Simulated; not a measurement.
# What PBE and PBE0 cost for Li4Se2

Li4Se2 has 6 atoms, and is taken here with a charge of +1 and with spin multiplicity 2. A run at the PBE0-D4/def2-TZVP level (152 basis functions) finished in 12 s, on 4 threads of an Arm Neoverse N1, building on an earlier run. Every run below took under a minute.

Neighbour distances: Li–Se 2.23 to 2.49 Å, Li–Li 2.67 Å. Single points, run with an electronic-structure code. Settings: def2-TZVP (152 functions); unrestricted; no search from other starts; started from an earlier run. Each one ran with 4 threads of an Arm Neoverse N1.

| Method | Energy (hartree) | Wall time |
| --- | --- | --- |
| PBE-D4 | −4832.39041 | 14 s |
| r²SCAN-D4 | −4833.16854 | 31 s |
| PBE0-D4 | −4832.56417 | 12 s |

No ratio to PBE-D4 is drawn for r²SCAN-D4 or PBE0-D4, because of a start from an earlier run.

The PBE0-D4 run was launched with `dft run in.yaml --threads 4 --pin off --events-out ev --progress --plain --max-ram 3916MiB`.

Times are wall-clock times, each measured once on a shared host, where other jobs can slow it. The program was a development build of December 2026, and later builds may differ in speed. Results belong to these settings; their convergence is not shown here.
